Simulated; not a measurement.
# RuCl at 11 levels of theory: results, times and hardware

RuCl has 2 atoms, and is taken here with a charge of +1 and with spin multiplicity 5, which need not be its ground state. A run at the CCSDT(Q)/def2-SVP level (49 basis functions) needed 59 s, on 1 thread of an Arm Neoverse V2. Every run below took under a minute.

Neighbour distances: Ru–Cl 2.28 Å. Single points, run with an electronic-structure code. Settings: unrestricted; core potential.

| Method | Basis | Energy (hartree) | Correlation energy (hartree) | Wall time | Hardware | Notes |
| --- | --- | --- | --- | --- | --- | --- |
| PBE | def2-SVP (49 functions) | −554.43416 | – | 7.0 s | 1 thread, Arm Neoverse V2 |  |
| B97M-V | def2-SVP (49 functions) | −554.48665 | – | 27 s | 1 thread, Arm Neoverse V2 |  |
| r²SCAN | def2-SVP (49 functions) | −554.61429 | – | 18 s | 1 thread, Arm Neoverse V2 | also forces |
| HF | def2-SVP (49 functions) | −553.23706 | – | 1.9 s | 1 thread, Arm Neoverse V2 |  |
| B3LYP | def2-SVP (49 functions) | −554.64695 | – | 2.8 s | 1 thread, Arm Neoverse V2 |  |
| CAM-B3LYP | def2-SVP (49 functions) | −554.56286 | – | 3.5 s | 1 thread, Arm Neoverse V2 |  |
| ωB97M-V | def2-SVP (49 functions) | −554.49140 | – | 16 s | 1 thread, Arm Neoverse V2 | also forces |
| B2PLYP | def2-SVP (49 functions) | −554.25410 | – | 4.8 s | 1 thread, Arm Neoverse V2 | 9 frozen orbitals |
| RPA@PBE | def2-SVP (49 functions) | −553.62742 | −0.44888 | 9.0 s | 1 thread, Arm Neoverse V2 | 9 frozen orbitals |
| CCSD(T) | def2-SVP (49 functions) | −553.65007 | −0.41301 | 24 s | 1 thread, Arm Neoverse V2 | 5 frozen orbitals |
| CCSD(T) | def2-TZVPP (98 functions) | −553.81218 | −0.39045 | 46 s | 1 × NVIDIA H100 + 2 threads, AMD EPYC 7R13 (Zen 3) | 9 frozen orbitals |
| CCSDT(Q) | def2-SVP (49 functions) | −553.51152 | −0.27445 | 59 s | 1 thread, Arm Neoverse V2 | 9 frozen orbitals |

No ratio to PBE/def2-SVP is drawn for the higher levels, because of different hardware or settings or searches for a lower state. The T1 diagnostic reaches 0.050, so coupled cluster is less dependable here than usual. A busy host probably lengthened the run of CCSD(T)/def2-TZVPP.

The CCSDT(Q)/def2-SVP run was launched with `dft run in.yaml --threads 1 --pin off --events-out ev --progress --plain --max-ram 2393MiB`.

Times are wall-clock times, each measured once on a shared host, where other jobs can slow it. Other jobs may have used the GPU too. The times of the program are those of a development build of December 2026. Unless noted, its times include a search for a lower state from other starts. Results belong to these settings; their convergence is not shown here.
